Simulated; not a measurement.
# How long does r²SCAN take for InSi2H7O?

InSi2H7O has 11 atoms, and is taken here as neutral and with spin multiplicity 1. A run at the r²SCAN-D4/def2-SVP level (111 basis functions) took 1.3 s, on 2 threads of an Intel Xeon 6975P-C (Granite Rapids). Every run below took under ten seconds.

Neighbour distances include: In–Si 3.06 Å, In–O 2.58 Å, Si–O 1.63 Å, Si–H 1.46 to 1.54 Å. No bond of normal length joins InSi2H6O and H, which come within 1.67 Å. Single points, computed with an electronic-structure code. Each run used 2 threads of an Intel Xeon 6975P-C (Granite Rapids).
- r²SCAN-D4 (def2-SVP, 111 functions; no search from other starts; core potential): 1.3 s; energy −848.21399 hartree, HOMO–LUMO gap 1.84 eV
- HF (STO-3G, 57 functions): 0.38 s; energy −6331.77336 hartree

No ratio is drawn from the two times, since the runs differ in settings.

The r²SCAN-D4/def2-SVP run was launched with `dft run input.yaml --threads 2 --pin off --max-ram 4350MiB --events-out events.jsonl --progress --plain --runs-dir runs`.

Each time is the wall time of a single run on a shared host, where other jobs can slow it. The times of the program are those of a development build of December 2026. Unless noted, its times include a search for a lower state from other starts. The results hold for the settings shown, and need not be converged.
